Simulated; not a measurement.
Li2HF at 2 levels of theory: results, times and hardware

The system is a periodic cell of composition Li2HF. A run at the HSE06 level (64 atoms, 1×1×1 shifted k mesh) took 7.6 s, on one NVIDIA GB300 GPU and 8 threads of an Arm Neoverse V2. Every run below took under ten seconds.

Cell: 64 atoms, space group Ama2, edges of 8.017 Å, angles of 90°, 8.05 Å³ per atom. Single point with forces, populations and analysis of states, computed with an electronic-structure code. Settings: plane waves to 420 eV with PAW; a 1×1×1 shifted k mesh; no spin polarisation; symmetry off. HSE06 took 7.6 s on one NVIDIA GB300 GPU and 8 threads of an Arm Neoverse V2. Result: gap 6.89 eV, largest force 0.015 eV/Å.

Starting cell: 64 atoms, space group P1, edges of 7.988 Å, angles of 90°, 7.96 Å³ per atom. Relaxation of the atoms and part of the cell, computed with an electronic-structure code. Further output: populations. Settings: plane waves to 420 eV with PAW; a 1×1×1 shifted k mesh; no spin polarisation; symmetry off. PBEsol took 6.3 s on one NVIDIA GB300 GPU and 8 threads of an Arm Neoverse V2. Result: relaxed volume 8.05 Å³/atom, gap 5.39 eV.

The HSE06 run was launched with:
    dft run in.yaml --threads 8 --pin off --max-ram 118750MiB --runs-dir r --events-out ev --progress --plain --backend cuda --devices 0,

Times are wall-clock times, each measured once on a shared host, where other jobs can slow it. Other jobs may have used the GPU too. The program was a development build of December 2026, and later builds may differ in speed. Gaps are read on the k mesh, which can miss the band edges. The 1×1×1 mesh is coarse, and a denser one would cost more. Results belong to these settings; their convergence is not shown here.
